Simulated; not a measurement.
# The cost of calculations on SiAsNH6

SiAsNH6 has 9 atoms, and is taken here with a charge of +1 and with spin multiplicity 2. A run at the r²SCAN-D3(BJ)/def2-SVP level (94 basis functions) took 5.0 s, on 2 threads of an Arm Neoverse V1. Every run below took under a minute.

Neighbour distances include: As–N 1.85 Å, Si–N 1.72 Å, As–H 1.53 Å, Si–H 1.49 Å. Single points with forces, computed with an electronic-structure code. Settings: unrestricted. Each run used 2 threads of an Arm Neoverse V1.

| Method | Basis | Energy (hartree) | Wall time | Notes |
| --- | --- | --- | --- | --- |
| PBE-D4 | def2-TZVPP (205 functions) | −2582.87034 | 17 s |  |
| r²SCAN-D3(BJ) | def2-SVP (94 functions) | −2582.91491 | 5.0 s | no search from other starts |

No cost ratio is given, since the runs differ in settings.

The r²SCAN-D3(BJ)/def2-SVP run was launched with `dft run in.yaml --threads 2 --pin off --events-out ev --progress --plain --max-ram 4352MiB`.

Each time is the wall time of a single run on a host shared with other jobs, which makes it rough. The times of the program are those of a development build of December 2026. Unless noted, its times include a search for a lower state from other starts. The results hold for the settings shown, and need not be converged.
